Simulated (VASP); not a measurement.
# The cost of calculations on Cd2Te2

The system is an interface cell of composition Cd2Te2. A run at the HSE06 level (4 atoms, 4×4×2 k mesh) finished in 12 min in VASP, with 1 MPI rank on an Intel Xeon 6975P-C (Granite Rapids).

Cell: 4 atoms, edges of 4.553, 4.553 and 6.558 Å, angles of 90°. Single points with forces and stress, computed with VASP 6.6.1. Settings: no spin polarisation.

| Method | Basis | k mesh | Gap (eV) | Wall time | Hardware | Notes |
| --- | --- | --- | --- | --- | --- | --- |
| PBEsol | PAW (Cd, Te), 400 eV | 6×6×4 | 0.64 | 43 s | 1 MPI rank, Intel Xeon |  |
| r²SCAN | PAW (Cd, Te), 440 eV | 4×4×2 | 1.25 | 72 s | 1 MPI rank, Intel Xeon | also fields on a grid |
| HSE06 | PAW (Cd, Te), 400 eV | 4×4×2 | 1.54 | 12 min | 1 MPI rank, Intel Xeon 6975P-C (Granite Rapids) | also fields on a grid |

No ratio to PBEsol is drawn for r²SCAN or HSE06, since the runs differ in hardware or settings. The times of r²SCAN and HSE06 include a first step with PBE, which took 21 s and 12 s.

Each step of the HSE06 run was launched with `mpirun -np 1 vasp_std > vasp.out`.

Times are wall-clock times, each measured once on a host shared with other jobs, which makes it rough. Gaps lie between the cell's highest filled and lowest empty level on the k mesh. Results belong to these settings; their convergence is not shown here.
